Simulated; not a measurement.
# Timings for AgPBrF3: ωB97X and r²SCAN0

AgPBrF3 has 6 atoms, and is taken here with a charge of +1 and with spin multiplicity 2. A run at the r²SCAN0-D3(BJ)-ATM/def2-TZVPP level (239 basis functions) needed 4.3 min, on 4 threads of an Arm Neoverse V2. Every run below took under five minutes.

Neighbour distances: Ag–Br 2.39 Å, Ag–P 2.29 Å, P–F 1.55 Å. Single point with forces, computed with an electronic-structure code. Settings: def2-mTZVP (148 functions); unrestricted; core potential. ωB97X took 3.0 min on 4 threads of an Arm Neoverse V2. Result: energy −3361.95755 hartree.

Another geometry was used too. Neighbour distances: Ag–Br 2.68 Å, Ag–P 2.56 Å, P–F 1.73 Å. The geometry need not be a minimum. Single point with forces, run with an electronic-structure code. Settings: def2-TZVPP (239 functions); unrestricted; core potential. r²SCAN0-D3(BJ)-ATM took 4.3 min on 4 threads of an Arm Neoverse V2. Result: energy −3361.75041 hartree.

The r²SCAN0-D3(BJ)-ATM/def2-TZVPP run was launched with `dft run in.yaml --threads 4 --pin off --events-out ev --progress --plain --max-ram 11315MiB`.

Each time is the wall time of a single run on a shared host, where other jobs can slow it. The program was a development build of December 2026, and later builds may differ in speed. Unless noted, its times include a search for a lower state from other starts. Results belong to these settings; their convergence is not shown here.
